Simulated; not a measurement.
GaAl2 at 11 levels of theory: results, times and hardware

GaAl2 has 3 atoms, and is taken here with a charge of +1 and with spin multiplicity 5, which need not be its ground state. A run at the CCSDTQ/cc-pVDZ level (63 basis functions) needed 59 s, on one NVIDIA H100 GPU and 2 threads of an AMD EPYC 7R13 (Zen 3).

Neighbour distances: Ga–Al 2.57 to 2.96 Å, Al–Al 2.58 Å. Single points, computed with an electronic-structure code. Settings: cc-pVDZ (63 functions).

Method    Energy (hartree)  Correlation energy (hartree)  Wall time  Hardware                                            Notes
PBE       −2408.75281       –                             10 s       1 thread, AMD EPYC 7R13 (Zen 3)                     unrestricted
r²SCAN    −2409.24411       –                             22 s       1 thread, AMD EPYC 7R13 (Zen 3)                     unrestricted
HF        −2406.74387       –                             6.0 s      1 thread, AMD EPYC 7R13 (Zen 3)                     unrestricted
B3LYP     −2409.38886       –                             7.0 s      1 thread, AMD EPYC 7R13 (Zen 3)                     unrestricted
PBE0      −2408.83300       –                             4.9 s      1 thread, AMD EPYC 7R13 (Zen 3)                     unrestricted
ωB97M-V   −2409.16421       –                             20 s       1 thread, AMD EPYC 7R13 (Zen 3)                     unrestricted
B2PLYP    −2408.65005       –                             6.5 s      1 thread, AMD EPYC 7R13 (Zen 3)                     24 frozen orbitals; unrestricted
RPA@PBE   −2406.94839       −0.24169                      13 s       1 thread, AMD EPYC 7R13 (Zen 3)                     24 frozen orbitals; unrestricted
CCSD(T)   −2406.87717       −0.13330                      28 s       1 thread, AMD EPYC 7R13 (Zen 3)                     24 frozen orbitals; unrestricted
CCSDT(Q)  −2406.88007       −0.13620                      54 s       1 thread, AMD EPYC 7R13 (Zen 3)                     24 frozen orbitals; unrestricted
CCSDTQ    −2406.87991       −0.14523                      59 s       1 × NVIDIA H100 + 2 threads, AMD EPYC 7R13 (Zen 3)  24 frozen orbitals; restricted open-shell

No ratio to PBE is drawn for the higher levels, because of different hardware or settings or searches for a lower state. CCSDT(Q) lies 2.90 millihartree below CCSD(T). The T1 diagnostic reaches 0.066, so coupled cluster is less dependable here than usual.

The CCSDTQ run was launched with:
    dft run in.yaml --threads 2 --pin off --events-out ev --progress --plain --max-ram 24576MiB --backend cuda --devices 0, --max-vram 18GiB

Each time is the wall time of a single run on a host shared with other jobs, which makes it rough. Other jobs may have used the GPU too. The times of the program are those of a development build of December 2026. Unless noted, its times include a search for a lower state from other starts. Results belong to these settings; their convergence is not shown here.
